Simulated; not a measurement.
# The cost of calculations on GeSiH7Te

GeSiH7Te (SMILES [GeH3][SiH2][TeH2+]) has 10 atoms, and is taken here with a charge of +1 and with spin multiplicity 1. A run at the CCSD(T)/def2-SVP level (111 basis functions) needed 24 s, on 2 threads of an Arm Neoverse N1. Every run below took under a minute.

Neighbour distances include: Si–Te 2.65 Å, Ge–Si 2.39 Å, Te–H 1.67 Å, Ge–H 1.53 Å. Single points, run with an electronic-structure code. Settings: core potential. Each one ran with 2 threads of an Arm Neoverse N1.
- MP2 (def2-TZVPP, 238 functions; 18 frozen orbitals): 13 s; energy −2635.98529 hartree, correlation energy −0.85684 hartree
- CCSD(T) (def2-SVP, 111 functions; 18 frozen orbitals): 24 s; energy −2635.27236 hartree, correlation energy −0.52639 hartree

No ratio is drawn from the two times, since the runs differ in settings.

Another geometry was used too. Neighbour distances include: Si–Te 2.67 Å, Ge–Si 2.38 Å, Te–H 1.63 Å, Ge–H 1.49 Å. Single point, computed with an electronic-structure code. Settings: def2-SVP (111 functions); no search from other starts; core potential. r²SCAN-D4 took 4.2 s on 2 threads of an Arm Neoverse N1. Result: energy −2638.15050 hartree.

The CCSD(T)/def2-SVP run was launched with `dft run input.yaml --threads 2 --pin off --max-ram 4350MiB --events-out events.jsonl --progress --plain --runs-dir runs`.

Times are wall-clock times, each measured once on a host shared with other jobs, which makes it rough. The times of the program are those of a development build of December 2026. Unless noted, its times include a search for a lower state from other starts. The results hold for the settings shown, and need not be converged.
